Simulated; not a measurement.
CH3BSi at 2 levels of theory: results, times and hardware

CH3BSi has 6 atoms, and is taken here as neutral and with spin multiplicity 1. A run at the r²SCAN-D4/def2-SVP level (61 basis functions) finished in 1.6 s, on 2 threads of an Intel Xeon at 2.5 GHz (Skylake/Cascade Lake). Every run below took under ten seconds.

Neighbour distances: B–Si 1.93 Å, B–C 1.45 Å, C–H 1.08 to 1.09 Å, B–H 1.19 Å. Single points, run with an electronic-structure code. Each run used 2 threads of an Intel Xeon at 2.5 GHz (Skylake/Cascade Lake).

Method     Basis                    Energy (hartree)  Wall time  Notes
r²SCAN-D4  def2-SVP (61 functions)  −353.90181        1.6 s      no search from other starts
HF         STO-3G (22 functions)    −348.95012        0.51 s

No cost ratio is given, since the runs differ in settings.

The r²SCAN-D4/def2-SVP run was launched with:
    dft run input.yaml --threads 2 --pin off --max-ram 4350MiB --events-out events.jsonl --progress --plain --runs-dir runs

Times are wall-clock times, each measured once on a host shared with other jobs, which makes it rough. The program was a development build of December 2026, and later builds may differ in speed. Unless noted, its times include a search for a lower state from other starts. Results belong to these settings; their convergence is not shown here.
